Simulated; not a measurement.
Timings for C3H4ClGeNO: r²SCAN, CCSD(T) and more

C3H4ClGeNO (SMILES Clc1ocn[c]1[GeH3]) has 11 atoms, and is taken here as neutral and with spin multiplicity 1. A run at the CCSD(T)/def2-SVP level (140 basis functions) finished in 88 s, on 2 threads of an Intel Xeon at 2.5 GHz (Skylake/Cascade Lake).

Neighbour distances include: Ge–C 1.95 Å, C–Cl 1.71 Å, C–O 1.36 Å, C–N 1.29 to 1.40 Å. Single points, computed with an electronic-structure code. Hardware for each run: 2 threads of an Intel Xeon at 2.5 GHz (Skylake/Cascade Lake).

Method   Basis                       Energy (hartree)  Correlation energy (hartree)  Wall time  Notes
MP2      def2-TZVPP (301 functions)  −2781.51913       −1.34490                      41 s       19 frozen orbitals
CCSD(T)  def2-SVP (140 functions)    −2780.63714       −1.16973                      88 s       19 frozen orbitals

No ratio is drawn from the two times, since the runs differ in settings.

Another geometry was used too. Neighbour distances include: Ge–C 1.93 Å, C–Cl 1.69 Å, C–O 1.34 to 1.35 Å, C–N 1.29 to 1.37 Å. Single point, run with an electronic-structure code. Settings: def2-SVP (140 functions); no search from other starts. r²SCAN-D4 took 6.3 s on 2 threads of an Intel Xeon at 2.5 GHz (Skylake/Cascade Lake). Result: energy −2783.11307 hartree, HOMO–LUMO gap 4.97 eV.

The CCSD(T)/def2-SVP run was launched with:
    dft run input.yaml --threads 2 --pin off --max-ram 5220MiB --events-out events.jsonl --progress --plain --runs-dir runs

Each time is the wall time of a single run on a shared host, where other jobs can slow it. The program was a development build of December 2026, and later builds may differ in speed. Unless noted, its times include a search for a lower state from other starts. The results hold for the settings shown, and need not be converged.
